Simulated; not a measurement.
# C2H5AlO: results and run times by method

C2H5AlO (SMILES C[CH]1[O][AlH]1) has 9 atoms, and is taken here as neutral and with spin multiplicity 1. A run at the CCSD(T)/def2-TZVPP level (205 basis functions) took 55 s, on 2 threads of an Arm Neoverse V2. Every run below took under a minute.

Neighbour distances include: Al–O 1.71 Å, Al–C 1.89 Å, C–O 1.49 Å, C–C 1.50 Å. Single points, computed with an electronic-structure code. Each run used 2 threads of an Arm Neoverse V2.

| Method | Basis | Energy (hartree) | Correlation energy (hartree) | HOMO–LUMO gap (eV) | Dipole (D) | Wall time | Notes |
| --- | --- | --- | --- | --- | --- | --- | --- |
| LDA | def2-TZVPP (205 functions) | −394.57666 | – | 3.11 | – | 1.2 s |  |
| revPBE-D4 | def2-TZVPP (205 functions) | −396.83006 | – | 3.24 | – | 2.0 s |  |
| B97M-V | def2-TZVPP (205 functions) | −396.83488 | – | 3.56 | – | 10 s |  |
| r²SCAN-D4 | def2-TZVPP (205 functions) | −396.79957 | – | 3.70 | 2.15 | 4.8 s | also forces |
| CAM-B3LYP-D4 | def2-TZVPP (205 functions) | −396.85029 | – | 7.34 | – | 3.0 s |  |
| HSE06-D4 | def2-TZVPP (205 functions) | −396.60650 | – | 4.33 | – | 2.6 s |  |
| PBE0-D4 | def2-TZVPP (205 functions) | −396.62100 | – | 5.09 | – | 2.5 s |  |
| PBE-QIDH | def2-TZVPP (205 functions) | −396.50458 | – | – | – | 5.5 s | 8 frozen orbitals |
| MP2 | def2-QZVPP (391 functions) | −396.17505 | −0.70563 | – | – | 17 s | 8 frozen orbitals |
| RPA@PBE | def2-TZVPP (205 functions) | −396.48998 | −1.08444 | – | – | 6.0 s | 8 frozen orbitals |
| CCSD(T) | def2-TZVPP (205 functions) | −396.16980 | −0.71512 | – | – | 55 s | 8 frozen orbitals |

On like hardware and at like settings, PBE-QIDH/def2-TZVPP took about 4.6 times as long as LDA/def2-TZVPP, RPA@PBE/def2-TZVPP about 5.0 times and CCSD(T)/def2-TZVPP about 45 times. No ratio to LDA/def2-TZVPP is drawn for r²SCAN-D4/def2-TZVPP or MP2/def2-QZVPP, since the runs differ in settings.

The CCSD(T)/def2-TZVPP run was launched with `dft run in.yaml --threads 2 --pin off --events-out ev --progress --plain --max-ram 4352MiB`.

Each time is the wall time of a single run on a host shared with other jobs, which makes it rough. The times of the program are those of a development build of December 2026. Unless noted, its times include a search for a lower state from other starts. Results belong to these settings; their convergence is not shown here.
